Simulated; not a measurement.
# BNH3O2F at 2 levels of theory: results, times and hardware

BNH3O2F (SMILES NOB(O)F) has 8 atoms, and is taken here as neutral and with spin multiplicity 3, which need not be its ground state. A run at the PBE0/def2-TZVPD level (221 basis functions) took 54 s, on 1 thread of an AMD EPYC (Zen 3). Every run below took under a minute.

Neighbour distances include: N–O 1.43 Å, B–F 1.32 Å, B–O 1.36 to 1.37 Å, O–H 0.97 Å. Single point, run with an electronic-structure code. Settings: def2-TZVPD (221 functions); unrestricted. PBE0 took 54 s on 1 thread of an AMD EPYC (Zen 3). Result: energy −331.37365 hartree.

Another geometry was used too. Neighbour distances include: N–O 1.43 Å, B–F 1.34 Å, B–O 1.34 to 1.35 Å, O–H 0.96 Å. Single point, computed with an electronic-structure code. Settings: def2-SVP (85 functions); unrestricted; no search from other starts. r²SCAN-D4 took 9.0 s on 1 thread of an AMD EPYC (Zen 3). Result: energy −331.16475 hartree.

The PBE0/def2-TZVPD run was launched with `dft run input.yaml --threads 1 --pin off --max-ram 2610MiB --events-out events.jsonl --progress --plain --runs-dir runs`.

Each time is the wall time of a single run on a host shared with other jobs, which makes it rough. The times of the program are those of a development build of December 2026. Unless noted, its times include a search for a lower state from other starts. The results hold for the settings shown, and need not be converged.
